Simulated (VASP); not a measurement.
Li16F15: results and run times by method

The system is a supercell of composition Li16F15. A run at the HSE06 level (31 atoms, 1×1×1 k mesh) finished in 6.9 min in VASP, on one NVIDIA H100 GPU and 1 MPI rank on an AMD EPYC 7R13 (Zen 3). Every run below took under ten minutes.

Cell: 31 atoms, edges of 7.044 Å, angles of 109.5°, 8.68 Å³ per atom. Single point with forces, stress, populations and field gradients, computed with VASP 6.6.1. Settings: plane waves to 520 eV with PAW (F, Li_sv); a 1×1×1 k mesh; spin-polarised; total moment held. HSE06 (PRECFOCK = Fast) took 6.9 min on one NVIDIA H100 GPU and 1 MPI rank on an AMD EPYC 7R13 (Zen 3). Result: largest force 0.093 eV/Å, net moment 1.00 μB.

The time of HSE06 includes a first step with PBE, which took 47 s.

Cell: 31 atoms, edges of 7.044 Å, angles of 109.5°, 8.68 Å³ per atom. Its atoms' positions may differ from those above. Single point with forces, stress, populations and field gradients, run with VASP 6.6.1. Settings: plane waves to 520 eV with PAW (F, Li_sv); a 2×2×2 shifted k mesh; spin-polarised; total moment held. PBE took 6.9 min with 1 MPI rank on an Intel Xeon Platinum 8259CL (Cascade Lake). Result: net moment 1.00 μB.

Each step of the HSE06 run was launched with:
    mpirun -np 1 vasp_std > vasp.out

Each time is the wall time of a single run on a shared host, where other jobs can slow it. Other jobs may have used the GPU too. The 1×1×1 mesh is coarse, and a denser one would cost more. The results hold for the settings shown, and need not be converged.
